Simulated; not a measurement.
# C2H2BrClSe: results and run times by method

C2H2BrClSe (SMILES ClC(=[Se])CBr) has 7 atoms, and is taken here as neutral and with spin multiplicity 1. A run at the CCSD(T)/def2-TZVPP level (228 basis functions) finished in 6.0 s, on one NVIDIA H100 GPU and 2 threads of an AMD EPYC 7R13 (Zen 3). Every run below took under a minute.

Neighbour distances include: C–Br 1.95 Å, C–Se 1.75 Å, C–Cl 1.72 Å, C–C 1.49 Å. Single points, computed with an electronic-structure code.

| Method | Basis | Energy (hartree) | Correlation energy (hartree) | HOMO–LUMO gap (eV) | Dipole (D) | Wall time | Hardware | Notes |
| --- | --- | --- | --- | --- | --- | --- | --- | --- |
| LDA | def2-TZVPP (228 functions) | −5504.17496 | – | 1.71 | – | 3.2 s | 2 threads, AMD EPYC 7R13 (Zen 3) |  |
| revPBE-D4 | def2-TZVPP (228 functions) | −5512.84655 | – | 1.78 | – | 3.8 s | 2 threads, AMD EPYC 7R13 (Zen 3) |  |
| B97M-V | def2-TZVPP (228 functions) | −5512.32394 | – | 2.25 | – | 17 s | 2 threads, AMD EPYC 7R13 (Zen 3) |  |
| r²SCAN-D4 | def2-TZVPP (228 functions) | −5513.24357 | – | 2.03 | 1.52 | 9.5 s | 2 threads, AMD EPYC 7R13 (Zen 3) | also forces |
| HSE06-D4 | def2-TZVPP (228 functions) | −5512.51919 | – | 2.92 | – | 8.5 s | 2 threads, AMD EPYC 7R13 (Zen 3) |  |
| PBE0-D4 | def2-TZVPP (228 functions) | −5512.52368 | – | 3.69 | – | 9.0 s | 2 threads, AMD EPYC 7R13 (Zen 3) |  |
| r²SCAN0-D4 | def2-TZVPP (228 functions) | −5513.21804 | – | 3.85 | – | 11 s | 2 threads, AMD EPYC 7R13 (Zen 3) |  |
| B2PLYP | def2-TZVPP (228 functions) | −5512.38335 | – | – | – | 16 s | 2 threads, AMD EPYC 7R13 (Zen 3) | 25 frozen orbitals |
| MP2 | def2-QZVPP (422 functions) | −5510.50096 | −1.72848 | – | – | 4.9 s | 1 × NVIDIA H100 + 2 threads, AMD EPYC 7R13 (Zen 3) | 25 frozen orbitals |
| RPA@PBE | def2-TZVPP (228 functions) | −5510.22729 | −1.63622 | – | – | 8.0 s | 2 threads, AMD EPYC 7R13 (Zen 3) | 25 frozen orbitals |
| CCSD(T) | def2-TZVPP (228 functions) | −5509.80085 | −1.14096 | – | – | 6.0 s | 1 × NVIDIA H100 + 2 threads, AMD EPYC 7R13 (Zen 3) | 25 frozen orbitals |

With matching settings and hardware, r²SCAN0-D4/def2-TZVPP took about 0.62 times as long as B97M-V/def2-TZVPP, and RPA@PBE/def2-TZVPP about 0.47 times. A ratio under one can come from fewer iterations or a quieter host. No ratio to B97M-V/def2-TZVPP is drawn for the other higher levels, because of different hardware or settings or possibly different loads on the hosts.

The CCSD(T)/def2-TZVPP run was launched with `dft run in.yaml --threads 2 --pin off --events-out ev --progress --plain --max-ram 22528MiB --backend cuda --devices 0, --max-vram 18GiB`.

Times are wall-clock times, each measured once on a shared host, where other jobs can slow it. Other jobs may have used the GPU too. The program was a development build of December 2026, and later builds may differ in speed. Unless noted, its times include a search for a lower state from other starts. Results belong to these settings; their convergence is not shown here.
